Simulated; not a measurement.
# C2HOSe: results and run times by method

C2HOSe (SMILES C#CO[Se-]) has 5 atoms, and is taken here with a charge of −1 and with spin multiplicity 1. A run at the r²SCAN-D4/def2-SVPD level (112 basis functions) finished in 2.6 s, on 2 threads of an Intel Xeon at 2.5 GHz (Skylake/Cascade Lake). Every run below took under ten seconds.

Neighbour distances: Se–O 1.98 Å, C–O 1.26 Å, C–C 1.21 Å, C–H 1.05 Å. Single points, run with an electronic-structure code. Hardware for each run: 2 threads of an Intel Xeon at 2.5 GHz (Skylake/Cascade Lake).
- r²SCAN-D4 (def2-SVPD, 112 functions; no search from other starts): 2.6 s; energy −2553.05278 hartree, HOMO–LUMO gap 1.99 eV
- HF (STO-3G, 34 functions): 0.50 s; energy −2522.54845 hartree

No ratio is drawn from the two times, since the runs differ in settings. The highest filled level lies above zero in at least one run, where the extra charge is then held only by the finite basis.

The r²SCAN-D4/def2-SVPD run was launched with `dft run input.yaml --threads 2 --pin off --max-ram 4350MiB --events-out events.jsonl --progress --plain --runs-dir runs`.

Each time is the wall time of a single run on a host shared with other jobs, which makes it rough. The times of the program are those of a development build of December 2026. Unless noted, its times include a search for a lower state from other starts. Results belong to these settings; their convergence is not shown here.
